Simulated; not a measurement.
# Ga46SnO72 at 5 levels of theory: results, times and hardware

The system is a supercell of composition Ga46SnO72 with a charge of −1 per cell. A run at the HSE06 level (119 atoms, 1×1×1 shifted k mesh) needed 2.1 min, on one NVIDIA GB200 GPU and 8 threads of an Arm Neoverse V2. Every run below took under five minutes.

Cell: 119 atoms, edges of 12.277, 9.142 and 11.621 Å, angles of 90°, 103.7° and 90°, 10.65 Å³ per atom. Single points with forces, populations and analysis of states, run with an electronic-structure code. Settings: a 1×1×1 shifted k mesh; spin-polarised; symmetry off.
- LDA (plane waves to 420 eV with PAW): 13 s on one NVIDIA H100 GPU and 4 threads of an AMD EPYC 7R13 (Zen 3); gap 0.15 eV, largest force 0.345 eV/Å, net moment 1.00 μB
- PBE (plane waves to 420 eV with PAW): 18 s on one NVIDIA H100 GPU and 4 threads of an AMD EPYC 7R13 (Zen 3); gap 0.18 eV, largest force 0.315 eV/Å, net moment 1.00 μB
- r²SCAN (plane waves to 500 eV with PAW): 29 s on one NVIDIA H100 GPU and 4 threads of an AMD EPYC 7R13 (Zen 3); gap 0.25 eV, largest force 0.322 eV/Å, net moment 1.00 μB
- HSE06 (plane waves to 420 eV with PAW): 2.1 min on one NVIDIA GB200 GPU and 8 threads of an Arm Neoverse V2; gap 0.80 eV, largest force 0.973 eV/Å, net moment 1.00 μB
- PBE0 (plane waves to 420 eV with PAW): 4.7 min on one NVIDIA H100 GPU and 4 threads of an AMD EPYC 7R13 (Zen 3); gap 1.53 eV, largest force 1.084 eV/Å, net moment 1.00 μB

No ratio to PBE is drawn for r²SCAN, HSE06 or PBE0, because of different hardware or settings or searches for a lower state. The gap is 0.62 eV wider with HSE06 than with PBE.

The HSE06 run was launched with `dft run in.yaml --threads 8 --pin off --max-ram 118750MiB --runs-dir r --events-out ev --progress --plain --backend cuda --devices 0, --max-vram 170GiB`.

Times are wall-clock times, each measured once on a shared host, where other jobs can slow it. Other jobs may have used the GPU too. The program was a development build of December 2026, and later builds may differ in speed. With spin, its times can include a search for a lower state. Gaps lie between the cell's highest filled and lowest empty level on the k mesh. Results belong to these settings; their convergence is not shown here.
